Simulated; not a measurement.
# What BLYP and BHLYP cost for C3H7F3Si

C3H7F3Si (SMILES C[SiH](F)C(C)(F)F) has 14 atoms, and is taken here as neutral and with spin multiplicity 1. A geometry optimisation at the BHLYP/def2-SVP level (137 basis functions) needed 28 s, on 2 threads of an Arm Neoverse V2. Every run below took under a minute.

Neighbour distances at the start include: Si–F 1.59 Å, Si–C 1.84 to 1.87 Å, C–F 1.35 to 1.44 Å, C–C 1.52 Å. Geometry optimisations, computed with an electronic-structure code.
- BLYP-D4 (6-31G, 81 functions; no search from other starts): 26 s on 1 thread of an Arm Neoverse V2; energy −707.40232 hartree, dipole 2.63 D
- BHLYP (def2-SVP, 137 functions): 28 s on 2 threads of an Arm Neoverse V2; energy −707.02861 hartree, dipole 2.30 D

No ratio is drawn from the two times, since the runs differ in hardware and settings.

The BHLYP/def2-SVP run was launched with `dft run input.yaml --threads 2 --pin off --max-ram 3072MiB --backend cpu --events-out ev --progress --plain --runs-dir out`.

Times are wall-clock times, each measured once on a shared host, where other jobs can slow it. The program was a development build of December 2026, and later builds may differ in speed. Unless noted, its times include a search for a lower state from other starts. The results hold for the settings shown, and need not be converged.
